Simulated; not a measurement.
# How long does r²SCAN take for C2H8O2Sn?

C2H8O2Sn has 13 atoms, and is taken here as neutral and with spin multiplicity 1. A run at the r²SCAN-D4/def2-SVP level (122 basis functions) needed 2.1 s, on 2 threads of an Arm Neoverse V2. Every run below took under ten seconds.

Neighbour distances include: Sn–O 2.55 Å, C–O 1.37 to 1.42 Å, Sn–H 1.83 Å, O–H 0.97 Å. Single points, computed with an electronic-structure code. Each one ran with 2 threads of an Arm Neoverse V2.
- r²SCAN-D4 (def2-SVP, 122 functions; no search from other starts; core potential): 2.1 s; energy −445.49715 hartree
- HF (STO-3G, 55 functions): 0.42 s; energy −6190.36325 hartree

No cost ratio is given, since the runs differ in settings.

The r²SCAN-D4/def2-SVP run was launched with `dft run input.yaml --threads 2 --pin off --max-ram 4350MiB --events-out events.jsonl --progress --plain --runs-dir runs`.

Each time is the wall time of a single run on a host shared with other jobs, which makes it rough. The program was a development build of December 2026, and later builds may differ in speed. Unless noted, its times include a search for a lower state from other starts. The results hold for the settings shown, and need not be converged.
